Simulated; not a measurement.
# How long does CCSD(T) take for CH6N2OSSi?

CH6N2OSSi (SMILES N=C[Si](N)(O)S) has 12 atoms, and is taken here as neutral and with spin multiplicity 1. A run at the CCSD(T)/def2-TZVPP level (292 basis functions) needed 7.0 s, on one NVIDIA H100 GPU and 2 threads of an AMD EPYC 7R13 (Zen 3).

Neighbour distances include: Si–S 2.13 Å, Si–O 1.64 Å, Si–N 1.70 Å, Si–C 1.89 Å. Single points, run with an electronic-structure code. Each one ran with one NVIDIA H100 GPU and 2 threads of an AMD EPYC 7R13 (Zen 3).

| Method | Basis | Energy (hartree) | Correlation energy (hartree) | HOMO–LUMO gap (eV) | Dipole (D) | Wall time | Notes |
| --- | --- | --- | --- | --- | --- | --- | --- |
| PBE-D4 | def2-TZVPP (292 functions) | −913.78460 | – | 3.80 | 2.23 | 2.7 s | also forces |
| r²SCAN-D4 | def2-TZVPP (292 functions) | −914.18786 | – | 4.26 | 2.26 | 3.8 s | also forces |
| B3LYP-D4 | def2-TZVPP (292 functions) | −914.41540 | – | 5.69 | 2.32 | 4.2 s | also forces |
| PBE0-D4 | def2-TZVPP (292 functions) | −913.85100 | – | 6.16 | – | 3.9 s |  |
| ωB97X-V | def2-TZVPP (292 functions) | −914.17872 | – | 10.84 | – | 6.5 s |  |
| B2PLYP | def2-TZVPP (292 functions) | −913.94440 | – | – | – | 3.2 s | 14 frozen orbitals |
| MP2 | def2-QZVPP (548 functions) | −913.04316 | −1.19316 | – | – | 4.8 s | 14 frozen orbitals |
| CCSD(T) | def2-TZVPP (292 functions) | −913.01845 | −1.19960 | – | – | 7.0 s | 14 frozen orbitals |

No ratio to PBE-D4/def2-TZVPP is drawn for the higher levels, because of different settings or a GPU on a shared host.

The CCSD(T)/def2-TZVPP run was launched with `dft run in.yaml --threads 2 --pin off --events-out ev --progress --plain --max-ram 22528MiB --backend cuda --devices 0, --max-vram 18GiB`.

Each time is the wall time of a single run on a host shared with other jobs, which makes it rough. Other jobs may have used the GPU too. The program was a development build of December 2026, and later builds may differ in speed. Unless noted, its times include a search for a lower state from other starts. Results belong to these settings; their convergence is not shown here.
